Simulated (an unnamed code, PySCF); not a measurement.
# What r²SCAN and CCSD(T) cost for C4H8O4

C4H8O4 (SMILES COCOC(=O)OC) has 16 atoms, and is taken here as neutral and with spin multiplicity 1. A run at the CCSD(T)/def2-SVP level (152 basis functions) needed 57 s in the unnamed code, on 4 threads of an Arm Neoverse V1.

Neighbour distances: C–O 1.21 to 1.44 Å, C–H 1.10 to 1.11 Å. Single points, run with the unnamed code. Each run used 4 threads of an Arm Neoverse V1.
- MP2 (def2-TZVPP, 360 functions; 8 frozen orbitals): 10 s; energy −457.37039 hartree, correlation energy −1.59600 hartree
- CCSD(T) (def2-SVP, 152 functions; 8 frozen orbitals): 57 s; energy −456.59809 hartree, correlation energy −1.36317 hartree

No cost ratio is given, since the runs differ in settings.

Another geometry was used too. Neighbour distances: C–O 1.20 to 1.44 Å, C–H 1.09 to 1.10 Å. TDDFT calculation with polarisability, run with PySCF 2.14.0 (with in-house routines). Settings: ANO-RCC-VDZP (152 functions); density fitting; PBE0 (6 singlets and 2 triplets). Result: lowest singlet excitation 7.14 eV, HOMO–LUMO gap 8.71 eV.

Another geometry was used too. Neighbour distances: C–O 1.20 to 1.42 Å, C–H 1.09 to 1.11 Å. Single point, computed with the unnamed code. Settings: def2-SVP (152 functions); no search from other starts. r²SCAN-D4 took 2.1 s on 4 threads of an Arm Neoverse V1. Result: energy −457.54503 hartree.

The CCSD(T)/def2-SVP run was launched with `dft run input.yaml --threads 4 --pin off --max-ram 7830MiB --events-out events.jsonl --progress --plain --runs-dir runs`.

Each time is the wall time of a single run on a shared host, where other jobs can slow it. The unnamed code was a development build of December 2026, and later builds may differ in speed. Unless noted, its times include a search for a lower state from other starts. Results belong to these settings; their convergence is not shown here.
